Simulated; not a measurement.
Timings for In3AlAs4: PBE, HSE06 and more

The system is a crystal of composition In3AlAs4. A run at the HSE06 level (8 atoms, 4×4×2 k mesh) took 4.2 min, on 4 threads of an Arm Neoverse V1. Every run below took under five minutes.

Cell: 8 atoms, space group Cm, edges of 7.342, 7.342 and 7.344 Å, angles of 99.6°, 99.6° and 33.6°, 26.95 Å³ per atom. Single points with forces, stress and bands on a path, computed with an electronic-structure code. Settings: no spin polarisation. Each run used 4 threads of an Arm Neoverse V1.

Method  Basis        k mesh  Gap (eV)  Pressure (GPa)  Largest force (eV/Å)  Wall time  Notes
PBE     PAW, 420 eV  6×6×4   0.12      2.0             0.053                 31 s
r²SCAN  PAW, 500 eV  6×6×4   0.59      0.0             0.001                 52 s       also fields on a grid
HSE06   PAW, 420 eV  4×4×2   0.88      0.0             0.039                 4.2 min    also fields on a grid

No ratio to PBE is drawn for r²SCAN or HSE06, since the runs differ in settings.

Starting cell: 8 atoms, space group Cm, edges of 7.429, 7.429 and 7.430 Å, angles of 99.6°, 99.6° and 33.6°, 27.91 Å³ per atom. Relaxation of cell and atoms, run with an electronic-structure code. Settings: plane waves to 500 eV with PAW; a 6×6×4 k mesh; no spin polarisation. r²SCAN took 2.9 min on 4 threads of an Arm Neoverse V1. Result: relaxed volume 26.95 Å³/atom, gap 0.59 eV.

The HSE06 run was launched with:
    dft run input.yaml --threads 4 --pin off --max-ram 6451MiB --backend cpu --events-out ev --progress --plain --runs-dir out

Each time is the wall time of a single run on a shared host, where other jobs can slow it. The times of the program are those of a development build of December 2026. Gaps are read on the k mesh, which can miss the band edges. Results belong to these settings; their convergence is not shown here.
